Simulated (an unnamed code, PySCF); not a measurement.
# What r²SCAN and CCSD(T) cost for CH3BrClSi

CH3BrClSi (SMILES Br[SiH]1C[Cl+]1) has 7 atoms, and is taken here with a charge of +1 and with spin multiplicity 1. A run at the CCSD(T)/def2-SVP level (97 basis functions) needed 10 s in the unnamed code, on 1 thread of an Intel Xeon Platinum 8259CL (Cascade Lake).

Neighbour distances include: Si–Br 2.14 Å, Si–Cl 2.29 Å, C–Cl 1.90 Å, Si–C 1.84 Å. Single points, computed with the unnamed code. Hardware for each run: 1 thread of an Intel Xeon Platinum 8259CL (Cascade Lake).

| Method | Basis | Energy (hartree) | Correlation energy (hartree) | Wall time | Notes |
| --- | --- | --- | --- | --- | --- |
| MP2 | def2-TZVPP (205 functions) | −3360.99516 | −0.73314 | 9.6 s | 20 frozen orbitals |
| CCSD(T) | def2-SVP (97 functions) | −3360.27137 | −0.63946 | 10 s | 20 frozen orbitals |

No cost ratio is given, since the runs differ in settings.

Another geometry was used too. Neighbour distances include: Si–Br 2.16 Å, Si–Cl 2.48 Å, C–Cl 1.83 Å, Si–C 1.87 Å. Single point, run with PySCF 2.14.0 (with in-house routines). Settings: def2-TZVP (171 functions); density fitting; ωB97X-D3(BJ). Result: energy −3363.49915 hartree, HOMO–LUMO gap 10.74 eV.

Another geometry was used too. Neighbour distances include: Si–Br 2.16 Å, Si–Cl 2.48 Å, C–Cl 1.84 Å, Si–C 1.87 Å. Single point, computed with the unnamed code. Settings: def2-SVP (97 functions); no search from other starts. r²SCAN-D4 took 4.2 s on 1 thread of an Intel Xeon Platinum 8259CL (Cascade Lake). Result: energy −3362.82578 hartree, HOMO–LUMO gap 4.70 eV.

The CCSD(T)/def2-SVP run was launched with `dft run input.yaml --threads 1 --pin off --max-ram 2610MiB --events-out events.jsonl --progress --plain --runs-dir runs`.

Times are wall-clock times, each measured once on a host shared with other jobs, which makes it rough. The unnamed code was a development build of December 2026, and later builds may differ in speed. Unless noted, its times include a search for a lower state from other starts. Results belong to these settings; their convergence is not shown here.
